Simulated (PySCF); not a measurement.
# How long does PBE0 take for C4H4O4S?

C4H4O4S (SMILES O=S(=O)(O)c1ccco1) has 13 atoms, and is taken here as neutral and with spin multiplicity 1. An NMR calculation at the PBE0/6-31++G** level (190 basis functions) finished in 26 s in PySCF, on 1 thread of an Arm Neoverse V2. Every run below took under a minute.

Neighbour distances include: S–O 1.42 to 1.61 Å, C–S 1.77 Å, C–O 1.34 Å, C–C 1.36 to 1.42 Å. NMR calculations, run with PySCF 2.14.0 (with in-house routines). Settings: density fitting. Each run used 1 thread of an Arm Neoverse V2.
- revPBE (ANO-RCC-VDZP, 150 functions; continuum solvent, chloroform): 32 s; mean C shielding 58.6 ppm, mean H shielding 24.45 ppm, HOMO–LUMO gap 4.48 eV
- B3LYP (pcSseg-1, 180 functions): 22 s; mean C shielding 44.2 ppm, mean H shielding 25.20 ppm, HOMO–LUMO gap 6.14 eV
- PBE0 (6-31++G**, 190 functions): 26 s; mean C shielding 71.2 ppm, mean H shielding 25.06 ppm, HOMO–LUMO gap 6.47 eV

No ratio to revPBE/ANO-RCC-VDZP is drawn for B3LYP/pcSseg-1 or PBE0/6-31++G**, since the runs differ in settings.

Each time is the wall time of a single run on a host shared with other jobs, which makes it rough. Results belong to these settings; their convergence is not shown here.
